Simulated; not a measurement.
# What HF and r²SCAN cost for C3H4Cl

C3H4Cl (SMILES C#CC.[Cl-]) has 8 atoms, and is taken here with a charge of −1 and with spin multiplicity 1. A run at the r²SCAN-D4/def2-SVPD level (119 basis functions) took 3.6 s, on 2 threads of an Intel Xeon at 2.5 GHz (Skylake/Cascade Lake). Every run below took under ten seconds.

Neighbour distances: C–C 1.20 to 1.44 Å, C–H 1.05 to 1.10 Å. No bond of normal length joins C3H4 and Cl, which come within 2.32 Å. Single points, computed with an electronic-structure code. Hardware for each run: 2 threads of an Intel Xeon at 2.5 GHz (Skylake/Cascade Lake).

| Method | Basis | Energy (hartree) | Wall time | Notes |
| --- | --- | --- | --- | --- |
| r²SCAN-D4 | def2-SVPD (119 functions) | −576.60815 | 3.6 s | no search from other starts |
| HF | STO-3G (28 functions) | −568.93790 | 0.62 s |  |

No cost ratio is given, since the runs differ in settings.

The r²SCAN-D4/def2-SVPD run was launched with `dft run input.yaml --threads 2 --pin off --max-ram 4350MiB --events-out events.jsonl --progress --plain --runs-dir runs`.

Each time is the wall time of a single run on a host shared with other jobs, which makes it rough. The program was a development build of December 2026, and later builds may differ in speed. Unless noted, its times include a search for a lower state from other starts. Results belong to these settings; their convergence is not shown here.
